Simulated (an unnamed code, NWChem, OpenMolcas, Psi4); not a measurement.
CH4ClGe at 15 levels of theory: results, times and hardware

CH4ClGe has 7 atoms, and is taken here with a charge of +1 and with spin multiplicity 1. A run at the CCSD(T)/def2-SVP level (84 basis functions) needed 18 s in the unnamed code, on 1 thread of an Arm Neoverse V1.

Neighbour distances: Ge–Cl 2.17 Å, Ge–C 1.96 Å, Ge–H 1.55 Å, C–H 1.09 Å. Single points, computed with the unnamed code. Settings: def2-SVP (84 functions). Each one ran with 1 thread of an Arm Neoverse V1.

Method    Energy (hartree)  Correlation energy (hartree)  HOMO–LUMO gap (eV)  Wall time  Notes
PBE       −2576.41935       –                             1.94                6.0 s
SVWN5     −2571.95259       –                             1.87                3.9 s
r²SCAN    −2576.91722       –                             2.28                13 s
HF        −2574.34245       –                             10.20               2.3 s
HSE06     −2576.50564       –                             3.22                7.5 s
PBE0      −2576.51486       –                             3.99                7.8 s
ωB97M-V   −2576.80966       –                             8.19                80 s
B2PLYP    −2576.40478       –                             –                   12 s       15 frozen orbitals
MP2       −2574.83322       −0.49077                      –                   2.9 s      15 frozen orbitals
RPA@PBE0  −2575.03590       −0.71596                      –                   14 s       15 frozen orbitals
CCSD(T)   −2574.87969       −0.53724                      –                   18 s       15 frozen orbitals

At the same numerical settings on the same kind of machine, B2PLYP took about 2.0 times as long as PBE, MP2 about 0.48 times and RPA@PBE0 about 2.4 times. A ratio under one can come from fewer iterations or a quieter host. No ratio to PBE is drawn for CCSD(T), since the runs differ in settings. MP2 gives 91 % of the correlation energy of CCSD(T).

The geometry is the same as above. Single points, run with Psi4 1.11. Settings: def2-SVP (84 functions).

Method      Energy (hartree)  Correlation energy (hartree)  HOMO–LUMO gap (eV)  Hardware                                             Notes
PBE         −2576.41935       –                             1.94                1 thread, Intel Xeon Platinum 8259CL (Cascade Lake)
r²SCAN      −2576.91695       –                             2.28                1 thread, Intel Xeon Platinum 8259CL (Cascade Lake)
HF          −2574.34245       –                             10.20               1 thread, Intel Xeon 6975P-C (Granite Rapids)        also forces
PBE0        −2576.51486       –                             3.99                1 thread, Intel Xeon Platinum 8259CL (Cascade Lake)
DSD-PBEP86  −2575.71457       –                             –                   1 thread, Intel Xeon 6975P-C (Granite Rapids)        15 frozen orbitals; density fitting for correlation
MP2         −2574.83322       −0.49077                      –                   1 thread, Intel Xeon 6975P-C (Granite Rapids)        15 frozen orbitals
MP3         −2574.85193       −0.50948                      –                   1 thread, Intel Xeon 6975P-C (Granite Rapids)        15 frozen orbitals
CCSD        −2574.86342       −0.52097                      –                   1 thread, Intel Xeon 6975P-C (Granite Rapids)        15 frozen orbitals

MP2 gives 94 % of the correlation energy of CCSD.

The geometry is the same as above. Single points, run with OpenMolcas 26.06. Settings: def2-SVP (84 functions). Hardware for each run: 1 thread of an AMD EPYC 7R43 (Zen 3).

Method   Energy (hartree)  Correlation energy (hartree)  HOMO–LUMO gap (eV)  Notes
PBE      −2576.41935       –                             1.94
r²SCAN   −2576.91709       –                             2.28
HF       −2574.34245       –                             10.20
B3LYP    −2577.04041       –                             3.49
B2PLYP   −2576.40478       –                             –                   15 frozen orbitals
MP2      −2574.83322       −0.49077                      –                   15 frozen orbitals
CCSD(T)  −2574.87969       −0.53724                      –                   15 frozen orbitals

MP2 gives 91 % of the correlation energy of CCSD(T).

The geometry is the same as above. Single points, run with NWChem 7.3.0. Settings: def2-SVP (84 functions). Each one ran with 1 thread of an AMD EPYC 9R45 (Zen 5).

Method   Energy (hartree)  Correlation energy (hartree)  HOMO–LUMO gap (eV)  Notes
SVWN5    −2571.95259       –                             –
HF       −2574.34245       –                             10.20
B3LYP    −2577.04042       –                             –
MP2      −2574.83322       −0.49077                      –                   15 frozen orbitals
CCSD(T)  −2574.87969       −0.53724                      –                   15 frozen orbitals

MP2 gives 91 % of the correlation energy of CCSD(T).

The CCSD(T) (unnamed code) run was launched with:
    dft run input.yaml --threads 1 --pin off --max-ram 3480MiB --events-out events.jsonl --progress --plain --runs-dir runs

Times are wall-clock times, each measured once on a shared host, where other jobs can slow it. The times of the unnamed code are those of a development build of December 2026. Unless noted, its times include a search for a lower state from other starts. The results hold for the settings shown, and need not be converged.
